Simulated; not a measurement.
# AlGeSbHF: results and run times by method

AlGeSbHF has 5 atoms, and is taken here as neutral and with spin multiplicity 3, which need not be its ground state. A run at the r²SCAN-D4/def2-SVP level (95 basis functions) took 8.7 s, on 1 thread of an Arm Neoverse V2. Every run below took under a minute.

Neighbour distances include: Ge–Sb 2.63 Å, Al–Sb 2.79 Å, Al–Ge 2.50 Å, Al–F 1.66 Å. Single points, computed with an electronic-structure code. Settings: unrestricted. Each run used 1 thread of an Arm Neoverse V2.
- r²SCAN-D4 (def2-SVP, 95 functions; no search from other starts; core potential): 8.7 s; energy −2659.78320 hartree
- HF (STO-3G, 60 functions): 9.9 s; energy −8640.75613 hartree

No cost ratio is given, since the runs differ in settings.

The r²SCAN-D4/def2-SVP run was launched with `dft run input.yaml --threads 1 --pin off --max-ram 2610MiB --events-out events.jsonl --progress --plain --runs-dir runs`.

Each time is the wall time of a single run on a shared host, where other jobs can slow it. The times of the program are those of a development build of December 2026. Unless noted, its times include a search for a lower state from other starts. Results belong to these settings; their convergence is not shown here.
